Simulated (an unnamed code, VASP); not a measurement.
# What r²SCAN cost for Sc4Al12

The system is a slab of composition Sc4Al12. A relaxation of the atoms at the r²SCAN level (16 atoms, 9×6×1 k mesh) needed 7.4 min in the unnamed code, on 2 threads of an Arm Neoverse V1.

Starting cell: 16 atoms, edges of 4.086, 5.778 and 25.111 Å, angles of 90°. Relaxation of the atoms, computed with the unnamed code. Further output: fields on a grid. Settings: plane waves to 500 eV with PAW; a 9×6×1 k mesh; no spin polarisation. r²SCAN took 7.4 min on 2 threads of an Arm Neoverse V1. Result: no gap.

Another structure of this composition: 16 atoms, edges of 5.726, 5.726 and 24.013 Å, angles of 90°, 90° and 120°. Single point with forces and stress, computed with VASP 6.6.1. Settings: plane waves to 520 eV with PAW (Al, Sc_sv); a 6×6×1 k mesh; no spin polarisation; PBE-D3(BJ). Result: no gap, largest force 1.017 eV/Å.

The forces show that the atoms are well away from equilibrium.

The r²SCAN run was launched with `dft run input.yaml --threads 2 --pin off --max-ram 5120MiB --backend cpu --events-out ev --progress --plain --runs-dir out`.

Each time is the wall time of a single run on a shared host, where other jobs can slow it. The times of the unnamed code are those of a development build of December 2026. The results hold for the settings shown, and need not be converged.
